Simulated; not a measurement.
# CH4AlOSi: results and run times by method

CH4AlOSi has 8 atoms, and is taken here with a charge of +1 and with spin multiplicity 1. A run at the CCSD(T)/def2-TZVPP level (202 basis functions) finished in 18 s, on 2 threads of an Intel Xeon 6975P-C (Granite Rapids). Every run below took under a minute.

Neighbour distances include: Si–O 1.59 Å, Si–C 1.72 Å, Al–C 1.82 Å, Si–H 1.47 Å. Single points, computed with an electronic-structure code. Settings: def2-TZVPP (202 functions). Hardware for each run: 2 threads of an Intel Xeon 6975P-C (Granite Rapids).
- PBE-D4: 1.2 s; energy −647.04428 hartree
- r²SCAN-D4: 2.5 s; energy −647.34589 hartree
- B3LYP-D4: 1.7 s; energy −647.51591 hartree
- PBE0-D4: 2.1 s; energy −647.09654 hartree, HOMO–LUMO gap 5.41 eV
- ωB97M-V: 4.5 s; energy −647.38422 hartree
- CCSD(T) (12 frozen orbitals): 18 s; energy −646.36049 hartree, correlation energy −0.61795 hartree

At the same numerical settings on the same kind of machine, r²SCAN-D4 took about 2.1 times as long as PBE-D4, ωB97M-V about 3.7 times and CCSD(T) about 15 times.

The CCSD(T) run was launched with `dft run in.yaml --threads 2 --pin off --events-out ev --progress --plain --max-ram 4352MiB`.

Each time is the wall time of a single run on a host shared with other jobs, which makes it rough. The times of the program are those of a development build of December 2026. Unless noted, its times include a search for a lower state from other starts. The results hold for the settings shown, and need not be converged.
